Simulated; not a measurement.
How long does CCSD(T) take for CH6FInOSi?

CH6FInOSi has 11 atoms, and is taken here as neutral and with spin multiplicity 1. A run at the CCSD(T)/def2-TZVPP level (269 basis functions) needed 83 s, on 4 threads of an Intel Xeon 6975P-C (Granite Rapids). Every run below took under five minutes.

Neighbour distances include: In–O 2.35 Å, Si–F 1.62 Å, Si–O 1.72 Å, C–O 1.42 Å. Single points, computed with an electronic-structure code. Settings: core potential. Each one ran with 4 threads of an Intel Xeon 6975P-C (Granite Rapids).

Method     Basis                       Energy (hartree)  Correlation energy (hartree)  HOMO–LUMO gap (eV)  Dipole (D)  Wall time  Notes
BLYP-D4    def2-TZVPP (269 functions)  −696.53078        –                             2.98                –           1.8 s
revPBE-D4  def2-TZVPP (269 functions)  −696.53845        –                             3.05                –           1.7 s
B97M-V     def2-TZVPP (269 functions)  −696.47280        –                             3.17                –           6.0 s
r²SCAN-D4  def2-TZVPP (269 functions)  −696.54193        –                             3.43                3.74        3.1 s      also forces
BHLYP-D4   def2-TZVPP (269 functions)  −696.43467        –                             6.18                –           2.5 s
HSE06-D4   def2-TZVPP (269 functions)  −696.23559        –                             3.91                –           2.7 s
PBE0-D4    def2-TZVPP (269 functions)  −696.25409        –                             4.65                –           2.6 s
B2PLYP     def2-TZVPP (269 functions)  −696.12608        –                             –                   –           4.9 s      12 frozen orbitals
MP2        def2-QZVPP (503 functions)  −695.35174        −1.33993                      –                   –           19 s       12 frozen orbitals
RPA@PBE    def2-TZVPP (269 functions)  −695.60959        −1.69649                      –                   –           4.8 s      12 frozen orbitals
CCSD(T)    def2-TZVPP (269 functions)  −695.13918        −1.14852                      –                   –           83 s       12 frozen orbitals

At the same numerical settings on the same kind of machine, B2PLYP/def2-TZVPP took about 2.8 times as long as BLYP-D4/def2-TZVPP, RPA@PBE/def2-TZVPP about 2.7 times and CCSD(T)/def2-TZVPP about 47 times. No ratio to BLYP-D4/def2-TZVPP is drawn for r²SCAN-D4/def2-TZVPP or MP2/def2-QZVPP, since the runs differ in settings.

The CCSD(T)/def2-TZVPP run was launched with:
    dft run in.yaml --threads 4 --pin off --events-out ev --progress --plain --max-ram 10444MiB

Times are wall-clock times, each measured once on a shared host, where other jobs can slow it. The times of the program are those of a development build of December 2026. Unless noted, its times include a search for a lower state from other starts. The results hold for the settings shown, and need not be converged.
